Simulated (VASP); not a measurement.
# LiNdSe2 at 3 levels of theory: results, times and hardware

The system is a crystal of composition LiNdSe2. A run at the r²SCAN+U level (4 atoms, 5×5×4 k mesh) finished in 20 min in VASP, with 1 MPI rank on an Intel Xeon.

Cell: 4 atoms, space group P4/mmm, edges of 4.214, 4.214 and 5.751 Å, angles of 90°, 25.53 Å³ per atom. Single points with forces and stress, run with VASP 6.6.1. Settings: a 5×5×4 k mesh. Hardware for each run: 1 MPI rank on an Intel Xeon.

| Method | Basis | Gap (eV) | Pressure (GPa) | Net moment (μB) | Wall time | Notes |
| --- | --- | --- | --- | --- | --- | --- |
| LDA+U | PAW (Li_sv, Nd, Se), 750 eV | 0.07 | −3.8 | 3.00 | 27 min | U = 7 eV on Nd; spin-polarised; also populations |
| PBEsol+U | PAW (Li_sv, Nd, Se), 750 eV | none | −4.1 | – | 4.4 min | U = 1 eV on Nd; no spin polarisation |
| r²SCAN+U | PAW (Li_sv, Nd, Se), 830 eV | 0.55 | −0.9 | 3.00 | 20 min | U = 1 eV on Nd; spin-polarised; also populations |

No ratio to LDA+U is drawn for r²SCAN+U, since the runs differ in settings. The time of r²SCAN+U includes a first step with PBE, which took 10 min.

Each step of the r²SCAN+U run was launched with `mpirun -np 1 vasp_std > vasp.out`.

Times are wall-clock times, each measured once on a host shared with other jobs, which makes it rough. Gaps are read on the k mesh, which can miss the band edges. Some runs may not have reached the lowest state. The results hold for the settings shown, and need not be converged.
